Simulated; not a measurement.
# How long does HSE06 take for In32P31?

The system is a supercell of composition In32P31 with a charge of −2 per cell. A run at the HSE06 level (63 atoms, 1×1×1 shifted k mesh) took 90 s, on one NVIDIA GB300 GPU and 8 threads of an Arm Neoverse V2. Every run below took under five minutes.

Cell: 63 atoms, edges of 11.756 Å, angles of 90°, 25.79 Å³ per atom. Single point with forces, populations and analysis of states, run with an electronic-structure code. Settings: plane waves to 420 eV with PAW; a 1×1×1 shifted k mesh; spin-polarised; symmetry off. HSE06 took 90 s on one NVIDIA GB300 GPU and 8 threads of an Arm Neoverse V2. Result: largest force 0.125 eV/Å.

At one k point in this cell, the results of HSE06 may be off.

Starting cell: 63 atoms, edges of 11.756 Å, angles of 90°, 25.79 Å³ per atom. Its atoms' positions may differ from those above. Relaxation of the atoms, run with an electronic-structure code. Further output: populations. Settings: plane waves to 420 eV with PAW; a 1×1×1 shifted k mesh; spin-polarised; symmetry off. PBEsol took 32 s on one NVIDIA GB300 GPU and 8 threads of an Arm Neoverse V2. Result: gap 0.18 eV, net moment 1.00 μB.

The HSE06 run was launched with `dft run in.yaml --threads 8 --pin off --max-ram 118750MiB --runs-dir r --events-out ev --progress --plain --backend cuda --devices 0,`.

Times are wall-clock times, each measured once on a host shared with other jobs, which makes it rough. Other jobs may have used the GPU too. The times of the program are those of a development build of December 2026. With spin, its times can include a search for a lower state. Gaps lie between the cell's highest filled and lowest empty level on the k mesh. The results hold for the settings shown, and need not be converged.
